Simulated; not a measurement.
# Mg14S14: results and run times by method

Mg14S14 has 28 atoms, and is taken here with a charge of −1 and with spin multiplicity 2. A run at the PBE0-D4/def2-SVP level (504 basis functions) finished in 14 s, on one NVIDIA H100 GPU and 2 threads of an AMD EPYC 7R13 (Zen 3). Every run below took under a minute.

Neighbour distances: Mg–S 2.30 to 3.06 Å, Mg–Mg 2.97 to 3.49 Å. Single points, run with an electronic-structure code. Settings: def2-SVP (504 functions); unrestricted; no search from other starts; density fitting. Each one ran with one NVIDIA H100 GPU and 2 threads of an AMD EPYC 7R13 (Zen 3).

| Method | Energy (hartree) | Wall time | Notes |
| --- | --- | --- | --- |
| PBE-D4 | −8370.93609 | 16 s | started from an earlier run |
| PBE0-D4 | −8371.68316 | 14 s |  |
| ωB97M-V | −8374.66303 | 27 s | started from an earlier run |

No ratio to PBE-D4 is drawn for PBE0-D4 or ωB97M-V, because of different settings or a start from an earlier run. A busy host probably lengthened the run of PBE-D4.

The PBE0-D4 run was launched with `dft run in.yaml --threads 2 --pin off --events-out ev --progress --plain --max-ram 32768MiB --backend cuda --devices 0, --max-vram 18GiB`.

Each time is the wall time of a single run on a shared host, where other jobs can slow it. Other jobs may have used the GPU too. The times of the program are those of a development build of December 2026. The results hold for the settings shown, and need not be converged.
